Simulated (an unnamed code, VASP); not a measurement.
Mg27HO27: results and run times by method

The system is a supercell of composition Mg27HO27 with a charge of +1 per cell. A run at the HSE06 level (55 atoms, 1×1×1 k mesh) took 32 s in the unnamed code, on 8 threads of an Arm Neoverse V2.

Cell: 55 atoms, edges of 9.025 Å, angles of 60°, 9.45 Å³ per atom. Single points with forces, computed with the unnamed code. Settings: no spin polarisation. Each run used 8 threads of an Arm Neoverse V2.

Method  Basis                         k mesh         Gap (eV)  Largest force (eV/Å)  Wall time
PBE     PAW (an earlier set), 420 eV  1×1×1 shifted  4.82      0.106                 3.8 s
r²SCAN  PAW (an earlier set), 500 eV  1×1×1          5.17      0.482                 4.0 s
HSE06   PAW (an earlier set), 420 eV  1×1×1          6.08      0.646                 32 s

No ratio to PBE is drawn for r²SCAN or HSE06, since the runs differ in settings.

The cell is the same as above. Single points with forces and stress, run with VASP 6.6.1. Settings: a 1×1×1 k mesh; no spin polarisation.

Method  Basis                   Largest force (eV/Å)  Hardware                                                 Notes
PBE     PAW (H, Mg, O), 520 eV  0.128                 1 MPI rank, Intel Xeon Platinum 8481C (Sapphire Rapids)
r²SCAN  PAW (H, Mg, O), 580 eV  0.310                 1 MPI rank, Intel Xeon Platinum 8481C (Sapphire Rapids)
HSE06   PAW (H, Mg, O), 520 eV  0.481                 1 MPI rank, AMD EPYC (Zen 5)                             PRECFOCK = Fast

The HSE06 (unnamed code) run was launched with:
    dft run input.yaml --threads 8 --pin off --max-ram 18841MiB --backend cpu --events-out ev --progress --plain --runs-dir out

Times are wall-clock times, each measured once on a shared host, where other jobs can slow it. The unnamed code was a development build of December 2026, and later builds may differ in speed. Gaps lie between the cell's highest filled and lowest empty level on the k mesh. The 1×1×1 mesh is coarse, and a denser one would cost more. The results hold for the settings shown, and need not be converged.
